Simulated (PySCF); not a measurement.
C2H4Al at 7 levels of theory: results, times and hardware

C2H4Al (SMILES C=C.[Al+]) has 7 atoms, and is taken here with a charge of +1 and with spin multiplicity 1. A run at the B3LYP-D3(BJ)/def2-TZVP level (123 basis functions) needed 3.4 s in PySCF, on 1 thread of an AMD EPYC 7R43 (Zen 3). Every run below took under a minute.

Neighbour distances: C–C 1.35 Å, C–H 1.10 Å. No bond of normal length joins C2H4 and Al, which come within 2.55 Å. Single points, run with PySCF 2.14.0 (with in-house routines). Settings: def2-TZVP (123 functions); density fitting. Hardware for each run: 1 thread of an AMD EPYC 7R43 (Zen 3).

Method        Energy (hartree)  HOMO–LUMO gap (eV)  Wall time
LDA           −318.98067        3.62                8.7 s
OPBE          −320.69850        3.66                8.4 s
TPSS-D3(BJ)   −320.82252        3.74                13 s
HF            −319.74789        10.14               1.2 s
B3LYP-D3(BJ)  −320.82248        5.02                3.4 s
PBE0-D3(BJ)   −320.57003        5.35                3.1 s
ωB97X-D3(BJ)  −320.84066        9.49                3.8 s

With matching settings and hardware, PBE0-D3(BJ) took about 0.36 times as long as LDA. A ratio under one can come from fewer iterations or a quieter host. No ratio to LDA is drawn for TPSS-D3(BJ), since the runs differ in settings.

Times are wall-clock times, each measured once on a host shared with other jobs, which makes it rough. The results hold for the settings shown, and need not be converged.
